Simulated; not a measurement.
# Timings for In3As3H12: PBE and PBE0

In3As3H12 has 18 atoms, and is taken here as neutral and with spin multiplicity 3, which need not be its ground state. A run at the PBE0-D4/def2-TZVP level (366 basis functions) finished in 14 s, on one NVIDIA H100 GPU and 2 threads of an AMD EPYC 7R13 (Zen 3). Every run below took under a minute.

Neighbour distances: In–As 2.72 Å, In–H 1.72 Å, As–H 1.51 Å. Single points, computed with an electronic-structure code. Settings: def2-TZVP (366 functions); unrestricted; no search from other starts; core potential. Each one ran with one NVIDIA H100 GPU and 2 threads of an AMD EPYC 7R13 (Zen 3).

| Method | Energy (hartree) | Wall time | Notes |
| --- | --- | --- | --- |
| PBE-D4 | −7284.09933 | 15 s | started from an earlier run |
| PBE0-D4 | −7284.29499 | 14 s |  |

No ratio is drawn from the two times, since the runs differ in settings. A busy host probably lengthened the run of PBE-D4.

The PBE0-D4 run was launched with `dft run in.yaml --threads 2 --pin off --events-out ev --progress --plain --max-ram 32768MiB --backend cuda --devices 0, --max-vram 18GiB`.

Times are wall-clock times, each measured once on a host shared with other jobs, which makes it rough. Other jobs may have used the GPU too. The program was a development build of December 2026, and later builds may differ in speed. Results belong to these settings; their convergence is not shown here.
